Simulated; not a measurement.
# How long does CCSD(T) take for TiH2O3?

TiH2O3 has 6 atoms, and is taken here as neutral and with spin multiplicity 1. A run at the CCSD(T)/def2-TZVPP level (185 basis functions) took 51 s, on 4 threads of an Arm Neoverse V2, building on an earlier run. Every run below took under a minute.

Neighbour distances: Ti–O 1.79 to 2.23 Å, O–O 1.46 Å, Ti–H 1.69 Å. Single points, computed with an electronic-structure code. Settings: no search from other starts; started from an earlier run. Each run used 4 threads of an Arm Neoverse V2.
- LDA (def2-TZVP, 150 functions): 0.60 s; energy −1072.66168 hartree, HOMO–LUMO gap 1.75 eV
- PBE-D4 (def2-TZVP, 150 functions; also forces): 1.3 s; energy −1075.85762 hartree, HOMO–LUMO gap 1.89 eV, dipole 0.96 D
- r²SCAN-D4 (def2-TZVP, 150 functions): 2.1 s; energy −1076.15332 hartree, HOMO–LUMO gap 2.39 eV
- PBE0-D4 (def2-TZVP, 150 functions): 1.4 s; energy −1075.83111 hartree, HOMO–LUMO gap 4.81 eV
- ωB97M-V (def2-TZVP, 150 functions): 4.4 s; energy −1076.14448 hartree, HOMO–LUMO gap 9.61 eV
- CCSD(T) (def2-TZVPP, 185 functions; 8 frozen orbitals): 51 s; energy −1075.26839 hartree, correlation energy −1.22243 hartree

No ratio to PBE-D4/def2-TZVP is drawn for the higher levels, since the runs differ in settings.

The CCSD(T)/def2-TZVPP run was launched with `dft run in.yaml --threads 4 --pin off --events-out ev --progress --plain --max-ram 3916MiB`.

Times are wall-clock times, each measured once on a host shared with other jobs, which makes it rough. The program was a development build of December 2026, and later builds may differ in speed. Results belong to these settings; their convergence is not shown here.
